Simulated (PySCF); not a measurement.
# EuH2OI3: results and run times by method

EuH2OI3 has 7 atoms, and is taken here with a charge of −1 and with spin multiplicity 1. A run at the ωB97X level (133 basis functions) finished in 22 s in PySCF, on 4 threads of an AMD EPYC (Zen 3), building on an earlier run. Every run below took under a minute.

Neighbour distances: Eu–I 3.13 to 3.18 Å, Eu–O 2.57 Å, Eu–H 2.85 Å, O–H 0.98 Å. Single points with forces, computed with PySCF 2.14.0. Settings: Eu lcecp-0-SVP with ECP53, I def2-SVP with ECP28, O def2-SVP, H def2-SVP (133 functions); density fitting; 7 f electrons in the core, outside the multiplicity; started from an earlier run. Hardware for each run: 4 threads of an AMD EPYC (Zen 3).

| Method | Energy (hartree) | HOMO–LUMO gap (eV) | Wall time |
| --- | --- | --- | --- |
| revPBE | −999.33296 | 3.96 | 16 s |
| ωB97X | −999.34707 | 9.13 | 22 s |

No cost ratio is given, because of a start from an earlier run.

The ωB97X run was launched with `OMP_NUM_THREADS=4 python run.py`.

Times are wall-clock times, each measured once on a shared host, where other jobs can slow it. Results belong to these settings; their convergence is not shown here.
